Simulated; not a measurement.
PN: results and run times by method

PN has 2 atoms, and is taken here with a charge of +1 and with spin multiplicity 4, which need not be its ground state. A run at the CCSD(T)/def2-QZVPP level (127 basis functions) finished in 12 s, on 4 threads of an Arm Neoverse V2. Every run below took under a minute.

Neighbour distances: P–N 1.79 Å. Single points, run with an electronic-structure code. Settings: def2-QZVPP (127 functions); unrestricted.

Method   Energy (hartree)  Correlation energy (hartree)  Wall time  Hardware                    Notes
BLYP     −395.58468        –                             9.5 s      1 thread, Arm Neoverse V2
PBE      −395.35885        –                             12 s       1 thread, Arm Neoverse V2
B97M-V   −395.47363        –                             34 s       1 thread, Arm Neoverse V2
r²SCAN   −395.51891        –                             23 s       1 thread, Arm Neoverse V2
HF       −394.76378        –                             9.0 s      1 thread, Arm Neoverse V2
B3LYP    −395.59684        –                             6.0 s      1 thread, Arm Neoverse V2
PBE0     −395.38423        –                             10 s       1 thread, Arm Neoverse V2
ωB97M-V  −395.54467        –                             24 s       1 thread, Arm Neoverse V2
B2PLYP   −395.42065        –                             16 s       1 thread, Arm Neoverse V2   6 frozen orbitals
CCSD(T)  −395.03117        −0.26738                      12 s       4 threads, Arm Neoverse V2  6 frozen orbitals

No ratio to PBE is drawn for the higher levels, because of different hardware or searches for a lower state.

Another geometry was used too. Neighbour distances: P–N 1.48 Å. Single point, computed with an electronic-structure code. Settings: 6-31G (22 functions); restricted open-shell. full CI (6 frozen orbitals) took 16 s on 1 thread of an Arm Neoverse V2. Result: energy −394.70781 hartree.

The CCSD(T)/def2-QZVPP run was launched with:
    dft run in.yaml --threads 4 --pin off --events-out ev --progress --plain --max-ram 9574MiB

Times are wall-clock times, each measured once on a shared host, where other jobs can slow it. The program was a development build of December 2026, and later builds may differ in speed. Unless noted, its times include a search for a lower state from other starts. The results hold for the settings shown, and need not be converged.
